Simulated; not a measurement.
# Si2PH6F: results and run times by method

Si2PH6F has 10 atoms, and is taken here as neutral and with spin multiplicity 1. A run at the r²SCAN-D4/def2-SVP level (98 basis functions) needed 1.8 s, on 2 threads of an Intel Xeon Platinum 8259CL (Cascade Lake). Every run below took under ten seconds.

Neighbour distances: Si–Si 2.28 Å, Si–F 1.63 Å, P–H 1.39 Å, Si–H 1.47 to 1.50 Å. No bond of normal length joins Si2H3F and PH3, which come within 2.78 Å. Single points, computed with an electronic-structure code. Each one ran with 2 threads of an Intel Xeon Platinum 8259CL (Cascade Lake).

| Method | Basis | Energy (hartree) | HOMO–LUMO gap (eV) | Wall time | Notes |
| --- | --- | --- | --- | --- | --- |
| r²SCAN-D4 | def2-SVP (98 functions) | −1023.22794 | 1.37 | 1.8 s | no search from other starts |
| HF | STO-3G (38 functions) | −1009.54642 | – | 0.26 s |  |

No ratio is drawn from the two times, since the runs differ in settings.

The r²SCAN-D4/def2-SVP run was launched with `dft run input.yaml --threads 2 --pin off --max-ram 4350MiB --events-out events.jsonl --progress --plain --runs-dir runs`.

Each time is the wall time of a single run on a host shared with other jobs, which makes it rough. The program was a development build of December 2026, and later builds may differ in speed. Unless noted, its times include a search for a lower state from other starts. The results hold for the settings shown, and need not be converged.
